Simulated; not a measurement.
Si2NHF: results and run times by method

Si2NHF (SMILES N=[Si]=[Si]F) has 5 atoms, and is taken here as neutral and with spin multiplicity 2. A run at the r²SCAN-D4/def2-SVP level (69 basis functions) took 6.6 s, on 1 thread of an AMD EPYC (Zen 3).

Neighbour distances: Si–Si 2.22 Å, Si–F 1.69 Å, Si–N 1.61 Å, N–H 1.00 Å. Single points, run with an electronic-structure code. Settings: unrestricted. Each one ran with 1 thread of an AMD EPYC (Zen 3).

Method     Basis                    Energy (hartree)  Wall time  Notes
r²SCAN-D4  def2-SVP (69 functions)  −733.69645        6.6 s      no search from other starts
HF         STO-3G (29 functions)    −723.40440        3.9 s

No ratio is drawn from the two times, since the runs differ in settings. ⟨S²⟩ of the unrestricted determinant reaches 1.30, against 0.75 for a pure spin state.

The r²SCAN-D4/def2-SVP run was launched with:
    dft run input.yaml --threads 1 --pin off --max-ram 2610MiB --events-out events.jsonl --progress --plain --runs-dir runs

Times are wall-clock times, each measured once on a host shared with other jobs, which makes it rough. The program was a development build of December 2026, and later builds may differ in speed. Unless noted, its times include a search for a lower state from other starts. The results hold for the settings shown, and need not be converged.
